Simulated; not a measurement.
C6H12O: results and run times by method

C6H12O has 19 atoms, and is taken here with a charge of +1 and with spin multiplicity 2. A run at the CCSD(T)/def2-TZVPP level (385 basis functions) needed 3.1 min, on one NVIDIA H100 GPU and 2 threads of an AMD EPYC 7R13 (Zen 3). Every run below took under five minutes.

Neighbour distances: C–O 1.21 Å, C–C 1.51 to 1.52 Å, C–H 1.09 to 1.10 Å. Single points, computed with an electronic-structure code. Settings: unrestricted. Each one ran with one NVIDIA H100 GPU and 2 threads of an AMD EPYC 7R13 (Zen 3).

Method     Basis                       Energy (hartree)  Correlation energy (hartree)  Wall time  Notes
PBE-D4     def2-TZVPP (385 functions)  −310.48627        –                             13 s
r²SCAN-D4  def2-TZVPP (385 functions)  −310.70182        –                             14 s
B3LYP-D4   def2-TZVPP (385 functions)  −310.90669        –                             12 s
PBE0-D4    def2-TZVPP (385 functions)  −310.51439        –                             7.5 s
ωB97M-V    def2-TZVPP (385 functions)  −310.71731        –                             13 s
B2PLYP     def2-TZVPP (385 functions)  −310.59402        –                             14 s       7 frozen orbitals
MP2        def2-QZVPP (759 functions)  −310.17831        −1.27560                      13 s       7 frozen orbitals
CCSD(T)    def2-TZVPP (385 functions)  −310.21733        −1.32911                      3.1 min    7 frozen orbitals

No ratio to PBE-D4/def2-TZVPP is drawn for the higher levels, because of different settings or searches for a lower state. A busy host probably lengthened the runs of B3LYP-D4/def2-TZVPP, PBE0-D4/def2-TZVPP and B2PLYP/def2-TZVPP.

The CCSD(T)/def2-TZVPP run was launched with:
    dft run in.yaml --threads 2 --pin off --events-out ev --progress --plain --max-ram 32768MiB --backend cuda --devices 0, --max-vram 18GiB

Each time is the wall time of a single run on a shared host, where other jobs can slow it. Other jobs may have used the GPU too. The program was a development build of December 2026, and later builds may differ in speed. Unless noted, its times include a search for a lower state from other starts. The results hold for the settings shown, and need not be converged.
